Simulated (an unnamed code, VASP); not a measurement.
# OsPSe at 2 levels of theory: results, times and hardware

The system is a crystal of composition OsPSe. A relaxation of cell and atoms at the r²SCAN+rVV10 level (6 atoms, 6×6×4 k mesh) finished in 43 min in VASP, with 1 MPI rank on an Intel Xeon.

Starting cell: 6 atoms, space group P4/nmm, edges of 4.024, 4.024 and 6.688 Å, angles of 90°, 18.05 Å³ per atom. Relaxation of cell and atoms, run with VASP 6.6.1. Settings: plane waves to 660 eV with PAW (Os, P, Se); a 6×6×4 k mesh; no spin polarisation. r²SCAN+rVV10 took 43 min with 1 MPI rank on an Intel Xeon. Result: relaxed volume 18.34 Å³/atom, no gap.

The time of r²SCAN+rVV10 includes a first relaxation with PBE, which took 8.0 min.

Starting cell: 6 atoms, space group P4/nmm, edges of 3.854, 3.854 and 6.804 Å, angles of 90°, 16.85 Å³ per atom. Relaxation of cell and atoms, run with the unnamed code. Settings: plane waves to 420 eV with PAW; a 6×6×4 k mesh; no spin polarisation; PBEsol. Result: relaxed volume 19.23 Å³/atom, no gap.

Each step of the r²SCAN+rVV10 run was launched with `mpirun -np 1 vasp_std > vasp.out`.

Each time is the wall time of a single run on a host shared with other jobs, which makes it rough. The unnamed code was a development build of December 2026. The results hold for the settings shown, and need not be converged.
